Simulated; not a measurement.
The cost of calculations on TiO2

The system is a crystal of composition TiO2. A run at the HSE06 level (12 atoms, 6×6×6 k mesh) finished in 5.2 min, on one NVIDIA H100 GPU and 2 threads of an AMD EPYC 7R13 (Zen 3). Every run below took under ten minutes.

Cell: 12 atoms, space group I4/m, edges of 7.359 Å, angles of 92.3°, 92.3° and 156.8°, 12.82 Å³ per atom. Single points with forces, stress and bands on a path, computed with an electronic-structure code. Settings: no spin polarisation. Hardware for each run: one NVIDIA H100 GPU and 2 threads of an AMD EPYC 7R13 (Zen 3).

Method  Basis        k mesh    Gap (eV)  Pressure (GPa)  Largest force (eV/Å)  Wall time  Notes
PBE     PAW, 420 eV  10×10×10  2.67      4.0             0.287                 25 s       also fields on a grid
r²SCAN  PAW, 500 eV  10×10×10  3.04      0.0             0.001                 24 s
HSE06   PAW, 420 eV  6×6×6     4.26      −2.3            0.288                 5.2 min    also fields on a grid
PBE0    PAW, 420 eV  6×6×6     5.02      −2.4            0.293                 6.5 min

No ratio to PBE is drawn for r²SCAN, HSE06 or PBE0, since the runs differ in settings.

Starting cell: 12 atoms, space group I4/m, edges of 7.433 Å, angles of 92.3°, 92.3° and 156.9°, 13.15 Å³ per atom. Relaxations of cell and atoms, run with an electronic-structure code. Settings: an 8×8×8 k mesh; no spin polarisation. Hardware for each run: one NVIDIA H100 GPU and 2 threads of an AMD EPYC 7R13 (Zen 3).

Method  Basis        Relaxed volume (Å³/atom)  Gap (eV)  Wall time
PBEsol  PAW, 420 eV  12.69                     2.66      1.8 min
r²SCAN  PAW, 500 eV  12.82                     3.06      55 s

No ratio is drawn from the two times, since the runs differ in settings.

Times are wall-clock times, each measured once on a host shared with other jobs, which makes it rough. Other jobs may have used the GPU too. The program was a development build of December 2026, and later builds may differ in speed. Gaps are read on the k mesh, which can miss the band edges. The results hold for the settings shown, and need not be converged.
